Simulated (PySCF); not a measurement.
# C4H8F3N: results and run times by method

C4H8F3N (SMILES C[N+](C)CC(F)(F)F) has 16 atoms, and is taken here with a charge of +1 and with spin multiplicity 2. A run at the PBE0-D3(BJ)/6-311++G(2d,2p) level (296 basis functions) finished in 38 s in PySCF, on 1 thread of an Arm Neoverse V1. Every run below took under a minute.

Neighbour distances: C–F 1.31 to 1.33 Å, C–N 1.43 to 1.44 Å, C–C 1.54 Å, C–H 1.10 to 1.11 Å. Single points, run with PySCF 2.14.0 (with in-house routines). Settings: unrestricted; density fitting. Hardware for each run: 1 thread of an Arm Neoverse V1.

| Method | Basis | Energy (hartree) | Wall time |
| --- | --- | --- | --- |
| M06-L | 6-31G (88 functions) | −511.01986 | 23 s |
| PBE0-D3(BJ) | 6-311++G(2d,2p) (296 functions) | −510.86528 | 38 s |
| ωB97X-D3(BJ) | def2-TZVP (296 functions) | −511.55451 | 43 s |

No ratio to M06-L/6-31G is drawn for PBE0-D3(BJ)/6-311++G(2d,2p) or ωB97X-D3(BJ)/def2-TZVP, since the runs differ in settings.

Each time is the wall time of a single run on a host shared with other jobs, which makes it rough. Results belong to these settings; their convergence is not shown here.
